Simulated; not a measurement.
# Timings for C5H6BrNSi: r²SCAN, CCSD(T) and more

C5H6BrNSi (SMILES [SiH3]c1ccc(Br)nc1) has 14 atoms, and is taken here as neutral and with spin multiplicity 1. A run at the CCSD(T)/def2-SVP level (164 basis functions) took 4.8 min, on 2 threads of an AMD EPYC (Zen 3). Every run below took under five minutes.

Neighbour distances include: C–Br 1.90 Å, Si–C 1.88 Å, C–N 1.31 to 1.33 Å, C–C 1.39 to 1.40 Å. Single points, computed with an electronic-structure code. Each one ran with 2 threads of an AMD EPYC (Zen 3).
- MP2 (def2-TZVPP, 360 functions; 20 frozen orbitals): 77 s; energy −3110.09916 hartree, correlation energy −1.37864 hartree
- CCSD(T) (def2-SVP, 164 functions; 20 frozen orbitals): 4.8 min; energy −3109.25601 hartree, correlation energy −1.22683 hartree

No ratio is drawn from the two times, since the runs differ in settings.

Another geometry was used too. Neighbour distances include: C–Br 1.90 Å, Si–C 1.89 Å, C–N 1.31 to 1.32 Å, C–C 1.38 to 1.39 Å. Single point, computed with an electronic-structure code. Settings: def2-SVP (164 functions); no search from other starts. r²SCAN-D4 took 12 s on 2 threads of an AMD EPYC (Zen 3). Result: energy −3111.77180 hartree, HOMO–LUMO gap 4.55 eV.

The CCSD(T)/def2-SVP run was launched with `dft run input.yaml --threads 2 --pin off --max-ram 5220MiB --events-out events.jsonl --progress --plain --runs-dir runs`.

Times are wall-clock times, each measured once on a host shared with other jobs, which makes it rough. The times of the program are those of a development build of December 2026. Unless noted, its times include a search for a lower state from other starts. The results hold for the settings shown, and need not be converged.
